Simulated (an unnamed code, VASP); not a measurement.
# The cost of calculations on Si24NO47

The system is a supercell of composition Si24NO47 with a charge of +1 per cell. A relaxation of the atoms at the HSE06 level (72 atoms, 1×1×1 shifted k mesh) took 92 s in the unnamed code, on one NVIDIA GB300 GPU and 8 threads of an Arm Neoverse V2.

Starting cell: 72 atoms, edges of 9.902, 9.902 and 10.886 Å, angles of 90°, 90° and 120°, 12.84 Å³ per atom. Relaxation of the atoms, run with the unnamed code. Further output: populations and analysis of states. Settings: plane waves to 420 eV with PAW; a 1×1×1 shifted k mesh; spin-polarised; symmetry off. HSE06 took 92 s on one NVIDIA GB300 GPU and 8 threads of an Arm Neoverse V2. Result: gap 2.76 eV, net moment 2.00 μB.

Starting cell: 72 atoms, edges of 9.902, 9.902 and 10.886 Å, angles of 90°, 90° and 120°, 12.84 Å³ per atom. Its atoms' positions may differ from those above. Relaxation of the atoms, run with VASP 6.6.1. Further output: populations. Settings: plane waves to 520 eV with PAW (N, O, Si); a 1×1×1 shifted k mesh; spin-polarised; symmetry off; PBEsol. Result: net moment 1.99 μB.

A busy host probably lengthened the run of PBEsol.

The HSE06 run was launched with `dft run in.yaml --threads 8 --pin off --max-ram 118750MiB --runs-dir r --events-out ev --progress --plain --backend cuda --devices 0,`.

Each time is the wall time of a single run on a host shared with other jobs, which makes it rough. Other jobs may have used the GPU too. The unnamed code was a development build of December 2026, and later builds may differ in speed. With spin, its times can include a search for a lower state. Gaps lie between the cell's highest filled and lowest empty level on the k mesh. The 1×1×1 mesh is coarse, and a denser one would cost more. The results hold for the settings shown, and need not be converged.
